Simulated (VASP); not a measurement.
# Timings for CuO: PBE, r²SCAN50 and more

The system is a crystal of composition CuO. A relaxation of cell and atoms at the r²SCAN50 level (2 atoms, 5×5×5 k mesh) took 7.2 min in VASP, with 1 MPI rank on an Intel Xeon Platinum 8259CL (Cascade Lake). Every run below took under ten minutes.

Starting cell: 2 atoms, space group Pm-3m, edges of 2.553 Å, angles of 90°, 8.32 Å³ per atom. Relaxations of cell and atoms, computed with VASP 6.6.1. Settings: plane waves to 600 eV with PAW (Cu, O); no spin polarisation.

| Method | k mesh | Relaxed volume (Å³/atom) | Gap (eV) | Wall time | Hardware | Notes |
| --- | --- | --- | --- | --- | --- | --- |
| PBE | 8×8×8 | 9.16 | none | 19 s | 1 MPI rank, AMD EPYC 7R43 (Zen 3) |  |
| r²SCAN | 10×10×10 | 8.79 | none | 2.1 min | 1 MPI rank, Intel Xeon Platinum 8259CL (Cascade Lake) |  |
| r²SCAN50 | 5×5×5 | 8.54 | none | 7.2 min | 1 MPI rank, Intel Xeon Platinum 8259CL (Cascade Lake) | PRECFOCK = Fast |

No ratio to PBE is drawn for r²SCAN or r²SCAN50, since the runs differ in hardware and settings. The time of r²SCAN50 includes a first step with PBE, which took 3.7 s.

Each step of the r²SCAN50 run was launched with `mpirun -np 1 vasp_std > vasp.out`.

Each time is the wall time of a single run on a shared host, where other jobs can slow it. The 5×5×5 mesh is coarse, and a denser one would cost more. Results belong to these settings; their convergence is not shown here.
